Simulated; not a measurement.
# B4BiAs3 at 4 levels of theory: results, times and hardware

The system is a crystal of composition B4BiAs3. A run at the HSE06 level (8 atoms, 4×4×4 k mesh) finished in 3.5 min, on 4 threads of an Arm Neoverse V1. Every run below took under five minutes.

Cell: 8 atoms, space group Cm, edges of 6.066, 6.066 and 6.089 Å, angles of 99.5°, 99.5° and 33.5°, 15.24 Å³ per atom. Single points with forces, stress and bands on a path, computed with an electronic-structure code. Settings: no spin polarisation. Each run used 4 threads of an Arm Neoverse V1.
- PBE (plane waves to 420 eV with PAW; 8×8×4 mesh; also fields on a grid): 18 s; gap 0.60 eV, pressure 1.9 GPa, largest force 0.060 eV/Å
- r²SCAN (plane waves to 500 eV with PAW; 8×8×4 mesh): 26 s; gap 0.73 eV, pressure 0.0 GPa, largest force 0.002 eV/Å
- HSE06 (plane waves to 420 eV with PAW; 4×4×4 mesh): 3.5 min; gap 1.34 eV, pressure −1.4 GPa, largest force 0.111 eV/Å
- PBE0 (plane waves to 420 eV with PAW; 4×4×4 mesh; also fields on a grid): 3.7 min; gap 2.01 eV, pressure −1.5 GPa, largest force 0.124 eV/Å

No ratio to PBE is drawn for r²SCAN, HSE06 or PBE0, since the runs differ in settings.

Starting cell: 8 atoms, space group Cm, edges of 6.098, 6.098 and 6.121 Å, angles of 99.5°, 99.5° and 33.5°, 15.49 Å³ per atom. Relaxation of cell and atoms, run with an electronic-structure code. Further output: fields on a grid. Settings: plane waves to 500 eV with PAW; an 8×8×4 k mesh; no spin polarisation. r²SCAN took 2.0 min on 4 threads of an Arm Neoverse V1. Result: relaxed volume 15.24 Å³/atom, gap 0.73 eV.

The HSE06 run was launched with `dft run input.yaml --threads 4 --pin off --max-ram 5529MiB --backend cpu --events-out ev --progress --plain --runs-dir out`.

Times are wall-clock times, each measured once on a host shared with other jobs, which makes it rough. The times of the program are those of a development build of December 2026. Gaps are read on the k mesh, which can miss the band edges. Results belong to these settings; their convergence is not shown here.
